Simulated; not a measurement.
# What r²SCAN and CCSD(T) cost for C5H9Al

C5H9Al (SMILES C#C[CH2][Al]([CH3])[CH3]) has 15 atoms, and is taken here as neutral and with spin multiplicity 1. A run at the CCSD(T)/def2-SVP level (133 basis functions) took 26 s, on 2 threads of an Arm Neoverse V1. Every run below took under a minute.

Neighbour distances: Al–C 1.96 to 2.00 Å, C–C 1.21 to 1.45 Å, C–H 1.07 to 1.11 Å. Single points, run with an electronic-structure code. Each one ran with 2 threads of an Arm Neoverse V1.
- MP2 (def2-TZVPP, 323 functions; 10 frozen orbitals): 12 s; energy −437.43795 hartree, correlation energy −0.91030 hartree
- CCSD(T) (def2-SVP, 133 functions; 10 frozen orbitals): 26 s; energy −437.06353 hartree, correlation energy −0.83587 hartree

No cost ratio is given, since the runs differ in settings.

Another geometry was used too. Neighbour distances: Al–C 1.99 to 2.02 Å, C–C 1.20 to 1.44 Å, C–H 1.05 to 1.10 Å. Single point, run with an electronic-structure code. Settings: def2-SVP (133 functions); no search from other starts. r²SCAN-D4 took 2.9 s on 2 threads of an Arm Neoverse V1. Result: energy −437.94692 hartree, HOMO–LUMO gap 4.51 eV.

The CCSD(T)/def2-SVP run was launched with `dft run input.yaml --threads 2 --pin off --max-ram 5220MiB --events-out events.jsonl --progress --plain --runs-dir runs`.

Each time is the wall time of a single run on a host shared with other jobs, which makes it rough. The times of the program are those of a development build of December 2026. Unless noted, its times include a search for a lower state from other starts. Results belong to these settings; their convergence is not shown here.
